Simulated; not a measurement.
# Timings for C3H2KNa: HF and r²SCAN

C3H2KNa has 7 atoms, and is taken here as neutral and with spin multiplicity 1. A run at the r²SCAN-D4/def2-SVP level (91 basis functions) finished in 2.7 s, on 1 thread of an Intel Xeon 6975P-C (Granite Rapids).

Neighbour distances include: K–Na 3.24 Å, K–C 3.24 Å, Na–C 2.37 to 2.89 Å, C–C 1.23 to 1.36 Å. Single points, run with an electronic-structure code. Each one ran with 1 thread of an Intel Xeon 6975P-C (Granite Rapids).
- r²SCAN-D4 (def2-SVP, 91 functions; no search from other starts): 2.7 s; energy −877.22833 hartree
- HF (STO-3G, 39 functions): 0.22 s; energy −866.08111 hartree

No ratio is drawn from the two times, since the runs differ in settings.

The r²SCAN-D4/def2-SVP run was launched with `dft run input.yaml --threads 1 --pin off --max-ram 2610MiB --events-out events.jsonl --progress --plain --runs-dir runs`.

Times are wall-clock times, each measured once on a shared host, where other jobs can slow it. The program was a development build of December 2026, and later builds may differ in speed. Unless noted, its times include a search for a lower state from other starts. Results belong to these settings; their convergence is not shown here.
